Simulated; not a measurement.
# What PBE and HSE06 cost for ZnGe64

The system is a supercell of composition ZnGe64 with a charge of +2 per cell. A run at the HSE06 level (65 atoms, 1×1×1 shifted k mesh) finished in 3.3 min, on one NVIDIA H100 GPU and 2 threads of an AMD EPYC 7R13 (Zen 3). Every run below took under five minutes.

Cell: 65 atoms, edges of 11.351 Å, angles of 90°, 22.50 Å³ per atom. Single points with forces, populations and analysis of states, computed with an electronic-structure code. Settings: a 1×1×1 shifted k mesh; no spin polarisation; symmetry off. Each run used one NVIDIA H100 GPU and 2 threads of an AMD EPYC 7R13 (Zen 3).
- LDA (plane waves to 420 eV with PAW): 30 s; gap 0.18 eV, largest force 0.106 eV/Å
- PBE (plane waves to 420 eV with PAW): 32 s; gap 0.28 eV, largest force 0.077 eV/Å
- r²SCAN (plane waves to 500 eV with PAW): 41 s; gap 0.51 eV, largest force 0.088 eV/Å
- HSE06 (plane waves to 420 eV with PAW): 3.3 min; largest force 0.136 eV/Å

No ratio to PBE is drawn for r²SCAN or HSE06, because of different settings or a GPU on a shared host. At one k point in this cell, the results of HSE06 may be off.

The HSE06 run was launched with `dft run in.yaml --threads 2 --pin off --max-ram 30400MiB --runs-dir r --events-out ev --progress --plain --backend cuda --devices 0, --max-vram 18GiB`.

Each time is the wall time of a single run on a shared host, where other jobs can slow it. Other jobs may have used the GPU too. The program was a development build of December 2026, and later builds may differ in speed. Gaps lie between the cell's highest filled and lowest empty level on the k mesh. The results hold for the settings shown, and need not be converged.
